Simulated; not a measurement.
Timings for Mo3O9: PBE, MP2 and more

Mo3O9 has 12 atoms, and is taken here with a charge of −1 and with spin multiplicity 2. A run at the MP2/def2-SVPD level (309 basis functions) finished in 89 s, on 4 threads of an Arm Neoverse V2, building on an earlier run. Every run below took under five minutes.

Neighbour distances: Mo–Mo 2.83 to 3.57 Å, Mo–O 1.69 to 1.95 Å, O–O 1.48 Å. Single points, run with an electronic-structure code. Settings: unrestricted; no search from other starts. Each run used 4 threads of an Arm Neoverse V2.

Method     Basis                      Energy (hartree)  Correlation energy (hartree)  Wall time  Notes
PBE-D4     def2-SVPD (309 functions)  −881.11295        –                             23 s       core potential; started from an earlier run
r²SCAN-D4  def2-SVP (219 functions)   −881.37978        –                             28 s       core potential; started from an earlier run
HF         STO-3G (126 functions)     −12472.88730      –                             23 s
PBE0-D4    def2-SVPD (309 functions)  −880.82314        –                             51 s       core potential; started from an earlier run
MP2        def2-SVPD (309 functions)  −878.95327        −2.99509                      89 s       9 frozen orbitals; core potential; started from an earlier run

No ratio to PBE-D4/def2-SVPD is drawn for r²SCAN-D4/def2-SVP, PBE0-D4/def2-SVPD or MP2/def2-SVPD, because of different settings or a start from an earlier run. ⟨S²⟩ of the unrestricted determinant reaches 3.05, against 0.75 for a pure spin state.

The MP2/def2-SVPD run was launched with:
    dft run in.yaml --threads 4 --pin off --events-out ev --progress --plain --max-ram 6963MiB

Each time is the wall time of a single run on a shared host, where other jobs can slow it. The program was a development build of December 2026, and later builds may differ in speed. The results hold for the settings shown, and need not be converged.
